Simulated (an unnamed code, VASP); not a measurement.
# CuSi23HO48: results and run times by method

The system is a supercell of composition CuSi23HO48. A run at the HSE06 level (73 atoms, 1×1×1 k mesh) needed 23 min in VASP, on one NVIDIA H100 GPU and 4 MPI ranks on an AMD EPYC 7R13 (Zen 3).

Cell: 73 atoms, edges of 10.042, 10.042 and 11.019 Å, angles of 90°, 90° and 120°, 13.18 Å³ per atom. Single points with forces and stress, computed with VASP 6.6.1. Settings: a 1×1×1 k mesh; no spin polarisation.
- PBE (plane waves to 520 eV with PAW (Cu, H, O, Si)): 7.2 min with 1 MPI rank on an Intel Xeon (Emerald Rapids); pressure 0.6 GPa, largest force 0.092 eV/Å
- r²SCAN (plane waves to 580 eV with PAW (Cu, H, O, Si)): 22 min with 1 MPI rank on an AMD EPYC (Zen 5); pressure −4.7 GPa, largest force 0.352 eV/Å
- HSE06 (plane waves to 520 eV with PAW (Cu, H, O, Si); PRECFOCK = Fast): 23 min on one NVIDIA H100 GPU and 4 MPI ranks on an AMD EPYC 7R13 (Zen 3); gap 2.14 eV, pressure −4.8 GPa, largest force 0.594 eV/Å

No ratio to PBE is drawn for r²SCAN or HSE06, since the runs differ in hardware and settings. The times of r²SCAN and HSE06 include a first step with PBE, which took 8.0 min and 6.5 min. A busy host probably lengthened the run of HSE06.

Cell: 73 atoms, edges of 10.042, 10.042 and 11.019 Å, angles of 90°, 90° and 120°, 13.18 Å³ per atom. Its atoms' positions may differ from those above. Single points with forces, computed with the unnamed code. Settings: a 1×1×1 k mesh; spin-polarised; total moment held. Each run used 8 threads of an Arm Neoverse V2.
- PBE (plane waves to 420 eV with PAW (an earlier set); started from an earlier run): gap 0.71 eV, largest force 0.012 eV/Å, net moment 2.00 μB
- r²SCAN (plane waves to 500 eV with PAW (an earlier set)): gap 1.02 eV, largest force 0.451 eV/Å, net moment 2.00 μB
- HSE06 (plane waves to 420 eV with PAW (an earlier set); started from an earlier run; also populations, field gradients and analysis of states): gap 2.31 eV, largest force 0.699 eV/Å, net moment 2.00 μB

No ratio to PBE is drawn for r²SCAN or HSE06, since the runs differ in settings. The gap is 1.60 eV wider with HSE06 than with PBE.

Each step of the HSE06 (VASP) run was launched with `mpirun -np 4 vasp_gam > vasp.out`.

Each time is the wall time of a single run on a shared host, where other jobs can slow it. Other jobs may have used the GPU too. The unnamed code was a development build of December 2026. Gaps lie between the cell's highest filled and lowest empty level on the k mesh. The 1×1×1 mesh is coarse, and a denser one would cost more. The results hold for the settings shown, and need not be converged.
